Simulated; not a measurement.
# What PBEsol and r²SCAN cost for In3AlN4

The system is a periodic cell of composition In3AlN4. A run at the r²SCAN level (96 atoms, 1×1×1 shifted k mesh) finished in 4.8 s, on one NVIDIA GB200 GPU and 8 threads of an Arm Neoverse V2.

Cell: 96 atoms, space group P1, edges of 10.274, 11.868 and 11.064 Å, angles of 90°, 14.05 Å³ per atom. Single point with forces, populations and analysis of states, computed with an electronic-structure code. Settings: plane waves to 500 eV with PAW; a 1×1×1 shifted k mesh; no spin polarisation; symmetry off. r²SCAN took 4.8 s on one NVIDIA GB200 GPU and 8 threads of an Arm Neoverse V2. Result: gap 1.97 eV, largest force 0.133 eV/Å.

Starting cell: 96 atoms, space group P1, edges of 10.293, 11.886 and 11.063 Å, angles of 90°, 14.10 Å³ per atom. Relaxation of the atoms and part of the cell, run with an electronic-structure code. Further output: populations. Settings: plane waves to 420 eV with PAW; a 1×1×1 shifted k mesh; no spin polarisation; symmetry off. PBEsol took 6.7 s on one NVIDIA GB200 GPU and 8 threads of an Arm Neoverse V2. Result: relaxed volume 14.05 Å³/atom, gap 1.64 eV.

The r²SCAN run was launched with `dft run in.yaml --threads 8 --pin off --max-ram 118750MiB --runs-dir r --events-out ev --progress --plain --backend cuda --devices 0, --max-vram 170GiB`.

Times are wall-clock times, each measured once on a shared host, where other jobs can slow it. Other jobs may have used the GPU too. The times of the program are those of a development build of December 2026. Gaps are read on the k mesh, which can miss the band edges. Results belong to these settings; their convergence is not shown here.
